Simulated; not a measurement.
# The cost of calculations on GaSiAsH8

GaSiAsH8 has 11 atoms, and is taken here as neutral and with spin multiplicity 1. A run at the CCSD(T)/def2-TZVPP level (250 basis functions) took 1.8 min, on 8 threads of an Arm Neoverse V2. Every run below took under five minutes.

Neighbour distances: Ga–Si 2.42 Å, As–H 1.52 to 1.56 Å, Ga–H 1.57 Å, Si–H 1.49 Å. No bond of normal length joins GaSiH5 and AsH3, which come within 2.10 Å. Single points, run with an electronic-structure code. Each run used 8 threads of an Arm Neoverse V2.

| Method | Basis | Energy (hartree) | Correlation energy (hartree) | HOMO–LUMO gap (eV) | Wall time | Notes |
| --- | --- | --- | --- | --- | --- | --- |
| BLYP-D4 | def2-TZVPP (250 functions) | −4455.10933 | – | – | 1.2 s |  |
| PBE-D4 | def2-TZVPP (250 functions) | −4454.20710 | – | – | 1.2 s |  |
| B97M-V | def2-TZVPP (250 functions) | −4454.14831 | – | – | 5.5 s |  |
| r²SCAN-D4 | def2-TZVPP (250 functions) | −4454.94824 | – | – | 2.5 s |  |
| HF | STO-3G (53 functions) | −4400.37035 | – | – | 0.20 s |  |
| B3LYP-D4 | def2-TZVPP (250 functions) | −4455.13897 | – | – | 1.9 s |  |
| PBE0-D4 | def2-TZVPP (250 functions) | −4454.34756 | – | 5.79 | 2.2 s |  |
| ωB97M-V | def2-TZVPP (250 functions) | −4454.71111 | – | – | 6.0 s |  |
| PBE-QIDH | def2-TZVPP (250 functions) | −4453.59448 | – | – | 3.5 s | 23 frozen orbitals |
| MP2 | def2-QZVPP (488 functions) | −4452.30380 | −1.20703 | – | 14 s | 23 frozen orbitals |
| RPA@PBE | def2-TZVPP (250 functions) | −4452.08325 | −1.15632 | – | 2.7 s | 23 frozen orbitals |
| CCSD(T) | def2-TZVPP (250 functions) | −4451.74142 | −0.73985 | – | 1.8 min | 23 frozen orbitals |

At the same numerical settings on the same kind of machine, PBE-QIDH/def2-TZVPP took about 2.8 times as long as PBE-D4/def2-TZVPP, RPA@PBE/def2-TZVPP about 2.2 times and CCSD(T)/def2-TZVPP about 84 times. No ratio to PBE-D4/def2-TZVPP is drawn for MP2/def2-QZVPP, since the runs differ in settings.

The CCSD(T)/def2-TZVPP run was launched with `dft run in.yaml --threads 8 --pin off --events-out ev --progress --plain --max-ram 19148MiB`.

Times are wall-clock times, each measured once on a shared host, where other jobs can slow it. The program was a development build of December 2026, and later builds may differ in speed. Unless noted, its times include a search for a lower state from other starts. Results belong to these settings; their convergence is not shown here.
